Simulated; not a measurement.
How long does r²SCAN take for Ta2Ni?

The system is a crystal of composition Ta2Ni. A relaxation of cell and atoms at the r²SCAN level (6 atoms, 10×10×10 k mesh) finished in 9.2 min, on 1 thread of an Arm Neoverse V2. Every run below took under ten minutes.

Starting cell: 6 atoms, space group I4/mcm, edges of 5.025 Å, angles of 103.6°, 103.6° and 122°, 15.69 Å³ per atom. Relaxations of cell and atoms, computed with an electronic-structure code. Settings: a 10×10×10 k mesh; no spin polarisation.

Method  Basis        Relaxed volume (Å³/atom)  Gap (eV)  Wall time  Hardware                                               Notes
PBE     PAW, 420 eV  15.74                     none      2.1 min    1 thread, Intel Xeon Platinum 8488C (Sapphire Rapids)
PBEsol  PAW, 420 eV  15.21                     none      3.4 min    1 thread, Arm Neoverse V1
r²SCAN  PAW, 500 eV  15.45                     none      9.2 min    1 thread, Arm Neoverse V2                              also fields on a grid

No ratio to PBE is drawn for r²SCAN, since the runs differ in hardware and settings.

The r²SCAN run was launched with:
    dft run input.yaml --threads 1 --pin off --max-ram 2560MiB --backend cpu --events-out ev --progress --plain --runs-dir out

Times are wall-clock times, each measured once on a shared host, where other jobs can slow it. The program was a development build of December 2026, and later builds may differ in speed. Results belong to these settings; their convergence is not shown here.
